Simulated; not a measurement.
# The cost of calculations on C5H15NO3S

C5H15NO3S has 25 atoms, and is taken here with a charge of −1 and with spin multiplicity 2. A run at the HSE06-D4/def2-TZVP level (406 basis functions) needed 94 s, on 4 threads of an Arm Neoverse N1, building on an earlier run. Every run below took under five minutes.

Neighbour distances: S–O 1.51 Å, C–S 1.81 Å, C–N 1.50 to 1.51 Å, C–H 1.11 to 1.12 Å. No bond of normal length joins CH3O3S and C4H12N, which come within 1.96 Å. Single points, run with an electronic-structure code. Settings: def2-TZVP (406 functions); unrestricted; no search from other starts. Hardware for each run: 4 threads of an Arm Neoverse N1.
- PBE-D4 (started from an earlier run): 27 s; energy −877.59715 hartree
- HSE06-D4 (started from an earlier run): 94 s; energy −877.60748 hartree
- PBE0-D4: 87 s; energy −877.64082 hartree

No ratio to PBE-D4 is drawn for HSE06-D4 or PBE0-D4, because of different settings or a start from an earlier run. The highest filled level lies above zero in at least one run, where the extra charge is then held only by the finite basis.

The HSE06-D4 run was launched with `dft run in.yaml --threads 4 --pin off --events-out ev --progress --plain --max-ram 6963MiB`.

Each time is the wall time of a single run on a host shared with other jobs, which makes it rough. The program was a development build of December 2026, and later builds may differ in speed. Results belong to these settings; their convergence is not shown here.
